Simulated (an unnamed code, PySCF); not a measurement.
# C2H4FNO at 3 levels of theory: results, times and hardware

C2H4FNO (SMILES CN=C(O)F) has 9 atoms, and is taken here as neutral and with spin multiplicity 1. A run at the G₀W₀@B3LYP/def2-TZVP level (179 basis functions) finished in PySCF, on 1 thread of an Arm Neoverse V1.

Neighbour distances at the start include: C–F 1.33 Å, C–O 1.26 Å, C–N 1.31 to 1.47 Å, O–H 0.97 Å. Geometry optimisations, computed with the unnamed code.

| Method | Basis | Energy (hartree) | Dipole (D) | Wall time | Hardware |
| --- | --- | --- | --- | --- | --- |
| PBE | def2-SVP (90 functions) | −307.86452 | 0.94 | 22 s | 2 threads, Intel Xeon Platinum 8488C (Sapphire Rapids) |
| PBE0-D4 | 6-31G* (83 functions) | −308.09733 | 0.87 | 3.4 min | 1 thread, Intel Xeon at 2.5 GHz (Skylake/Cascade Lake) |

No cost ratio is given, since the runs differ in hardware and settings.

Another geometry was used too. Neighbour distances include: C–F 1.33 Å, C–O 1.33 Å, C–N 1.24 to 1.44 Å, O–H 0.97 Å. Single point, computed with PySCF 2.14.0. Settings: def2-TZVP (179 functions), G₀W₀@B3LYP, on 1 thread of an Arm Neoverse V1. Result: HOMO–LUMO gap 13.02 eV.

The GW gap is that between quasiparticle levels.

The G₀W₀@B3LYP/def2-TZVP run was launched with `OMP_NUM_THREADS=1 python job.py`.

Times are wall-clock times, each measured once on a host shared with other jobs, which makes it rough. The unnamed code was a development build of December 2026, and later builds may differ in speed. Unless noted, its times include a search for a lower state from other starts. The results hold for the settings shown, and need not be converged.
